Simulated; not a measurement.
# SrSi7O15 at 4 levels of theory: results, times and hardware

The system is a supercell of composition SrSi7O15 with a charge of +1 per cell. A run at the PBE0 level (23 atoms, 1×1×1 shifted k mesh) took 68 s, on 8 threads of an Arm Neoverse V1, building on an earlier run. Every run below took under five minutes.

Cell: 23 atoms, edges of 8.726, 8.726 and 7.186 Å, angles of 65.7°, 65.7° and 48.6°, 15.93 Å³ per atom. Single points with forces, computed with an electronic-structure code. Settings: a 1×1×1 shifted k mesh; spin-polarised; total moment held. Each one ran with 8 threads of an AMD EPYC 7R43 (Zen 3).

| Method | Basis | Gap (eV) | Largest force (eV/Å) | Net moment (μB) | Wall time |
| --- | --- | --- | --- | --- | --- |
| LDA | PAW (an earlier set), 420 eV | 0.10 | 0.705 | 1.00 | 5.9 s |
| PBE | PAW (an earlier set), 550 eV | 0.11 | 0.014 | 1.00 | 8.4 s |
| r²SCAN | PAW (an earlier set), 500 eV | 0.12 | 0.606 | 1.00 | 11 s |

No ratio to PBE is drawn for r²SCAN, since the runs differ in settings.

Cell: 23 atoms, edges of 8.726, 8.726 and 7.186 Å, angles of 65.7°, 65.7° and 48.6°, 15.93 Å³ per atom. Its atoms' positions may differ from those above. Single points with forces, computed with an electronic-structure code. Settings: plane waves to 420 eV with PAW (an earlier set); a 1×1×1 shifted k mesh; spin-polarised; total moment held. Each run used 8 threads of an Arm Neoverse V1.

| Method | Gap (eV) | Largest force (eV/Å) | Net moment (μB) | Wall time | Notes |
| --- | --- | --- | --- | --- | --- |
| PBE | 0.07 | 18.258 | 1.00 | 4.7 s |  |
| PBE0 | 1.48 | 17.329 | 1.00 | 68 s | started from an earlier run |

No cost ratio is given, since the runs differ in settings. From PBE to PBE0 the gap goes from 0.07 to 1.48 eV. At one k point in this cell, the results of PBE0 may be off. The forces show that the atoms are well away from equilibrium.

The PBE0 run was launched with `dft run input.yaml --threads 8 --pin off --max-ram 19783MiB --backend cpu --events-out ev --progress --plain --runs-dir out`.

Times are wall-clock times, each measured once on a host shared with other jobs, which makes it rough. The times of the program are those of a development build of December 2026. With spin, its times can include a search for a lower state. Gaps lie between the cell's highest filled and lowest empty level on the k mesh. The 1×1×1 mesh is coarse, and a denser one would cost more. The results hold for the settings shown, and need not be converged.
